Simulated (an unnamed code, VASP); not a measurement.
PtSe2: results and run times by method

The system is a crystal of composition PtSe2. A relaxation of cell and atoms at the HSE06 level (3 atoms, 6×6×4 k mesh) finished in 6.2 min in the unnamed code, on one NVIDIA H100 GPU and 2 threads of an AMD EPYC 7R13 (Zen 3).

Starting cell: 3 atoms, space group P-3m1, edges of 3.724, 3.724 and 5.062 Å, angles of 90°, 90° and 120°, 20.27 Å³ per atom. Relaxations of cell and atoms, computed with the unnamed code. Settings: no spin polarisation.

Method  Basis        k mesh  Relaxed volume (Å³/atom)  Gap (eV)  Wall time  Hardware                                            Notes
PBE     PAW, 420 eV  6×6×4   23.50                     0.58      22 s       1 thread, Arm Neoverse V1
r²SCAN  PAW, 500 eV  8×8×5   23.21                     0.68      75 s       2 threads, Arm Neoverse N1                          also fields on a grid
HSE06   PAW, 420 eV  6×6×4   26.25                     2.01      6.2 min    1 × NVIDIA H100 + 2 threads, AMD EPYC 7R13 (Zen 3)
HSE06   PAW, 420 eV  9×9×6   26.15                     1.59      21 min     4 threads, Arm Neoverse V2
PBE0    PAW, 420 eV  6×6×4   26.49                     2.71      8.3 min    1 × NVIDIA H100 + 2 threads, AMD EPYC 7R13 (Zen 3)

No ratio to PBE is drawn for the higher levels, since the runs differ in hardware and settings. The cell relaxes to 26.25 Å³ per atom with HSE06 (GPU), against 23.50 with PBE.

The cell is the same as at the start above. Single points with forces and stress, run with VASP 6.6.1. Settings: no spin polarisation.

Method      Basis                 k mesh  Gap (eV)  Pressure (GPa)  Largest force (eV/Å)  Hardware                                                 Notes
PBE-D3(BJ)  PAW (Pt, Se), 520 eV  6×6×4   none      3.5             0.609                 1 MPI rank, Intel Xeon 6975P-C (Granite Rapids)
r²SCAN      PAW (Pt, Se), 520 eV  6×6×4   none      5.0             0.362                 1 MPI rank, Intel Xeon 6975P-C (Granite Rapids)
HF          PAW (Pt, Se), 520 eV  4×4×3   4.71      5.1             0.266                 1 MPI rank, Intel Xeon Platinum 8488C (Sapphire Rapids)  also fields on a grid
PBE0        PAW (Pt, Se), 400 eV  5×5×3   0.84      2.4             0.024                 1 MPI rank, Intel Xeon Platinum 8488C (Sapphire Rapids)

Each step of the PBE0 (VASP) run was launched with:
    mpirun -np 1 vasp_std > vasp.out

Each time is the wall time of a single run on a shared host, where other jobs can slow it. Other jobs may have used the GPU too. The times of the unnamed code are those of a development build of December 2026. Gaps are read on the k mesh, which can miss the band edges. Results belong to these settings; their convergence is not shown here.
